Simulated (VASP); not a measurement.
# How long does r²SCAN take for SrCa?

The system is a crystal of composition SrCa. A run at the r²SCAN level (4 atoms, 4×4×4 k mesh) took 5.5 min in VASP, with 1 MPI rank on an Intel Xeon Platinum 8259CL (Cascade Lake). Every run below took under ten minutes.

Cell: 4 atoms, space group P4/mmm, edges of 5.568 Å, angles of 90°, 43.15 Å³ per atom. Single point with forces, stress and fields on a grid, run with VASP 6.6.1. Settings: plane waves to 520 eV with PAW (Ca_sv, Sr_sv); a 4×4×4 k mesh; no spin polarisation. LDA took 65 s with 1 MPI rank on an Intel Xeon Platinum 8375C (Ice Lake). Result: no gap, pressure 0.0 GPa.

Another cell: 4 atoms, space group P4/mmm, edges of 5.841, 5.840 and 5.840 Å, angles of 90°, 49.80 Å³ per atom. Single point with forces and stress, run with VASP 6.6.1. Settings: plane waves to 520 eV with PAW (Ca_sv, Sr_sv); a 4×4×4 k mesh; no spin polarisation. r²SCAN took 5.5 min with 1 MPI rank on an Intel Xeon Platinum 8259CL (Cascade Lake). Result: no gap, pressure 0.1 GPa.

The time of r²SCAN includes a first step with PBE, which took 80 s.

Each step of the r²SCAN run was launched with `mpirun -np 1 vasp_std > vasp.out`.

Each time is the wall time of a single run on a shared host, where other jobs can slow it. Results belong to these settings; their convergence is not shown here.
